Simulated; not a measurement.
# What r²SCAN and CCSD(T) cost for C6H8ClN

C6H8ClN (SMILES CC1(C#N)CC(Cl)C1) has 16 atoms, and is taken here as neutral and with spin multiplicity 1. A run at the CCSD(T)/def2-SVP level (156 basis functions) took 59 s, on 2 threads of an Intel Xeon Platinum 8488C (Sapphire Rapids). Every run below took under five minutes.

Neighbour distances: C–Cl 1.79 Å, C–N 1.16 Å, C–C 1.47 to 1.57 Å, C–H 1.10 Å. Single points, run with an electronic-structure code. Hardware for each run: 2 threads of an Intel Xeon Platinum 8488C (Sapphire Rapids).
- MP2 (def2-TZVPP, 371 functions; 12 frozen orbitals): 26 s; energy −747.27181 hartree, correlation energy −1.37007 hartree
- CCSD(T) (def2-SVP, 156 functions; 12 frozen orbitals): 59 s; energy −746.64081 hartree, correlation energy −1.21556 hartree

No ratio is drawn from the two times, since the runs differ in settings.

Another geometry was used too. Neighbour distances: C–Cl 1.78 Å, C–N 1.14 Å, C–C 1.44 to 1.55 Å, C–H 1.09 Å. Single point, run with an electronic-structure code. Settings: def2-SVP (156 functions); no search from other starts. r²SCAN-D4 took 2.7 s on 2 threads of an Intel Xeon Platinum 8488C (Sapphire Rapids). Result: energy −747.80880 hartree.

The CCSD(T)/def2-SVP run was launched with `dft run input.yaml --threads 2 --pin off --max-ram 5220MiB --events-out events.jsonl --progress --plain --runs-dir runs`.

Each time is the wall time of a single run on a host shared with other jobs, which makes it rough. The times of the program are those of a development build of December 2026. Unless noted, its times include a search for a lower state from other starts. The results hold for the settings shown, and need not be converged.
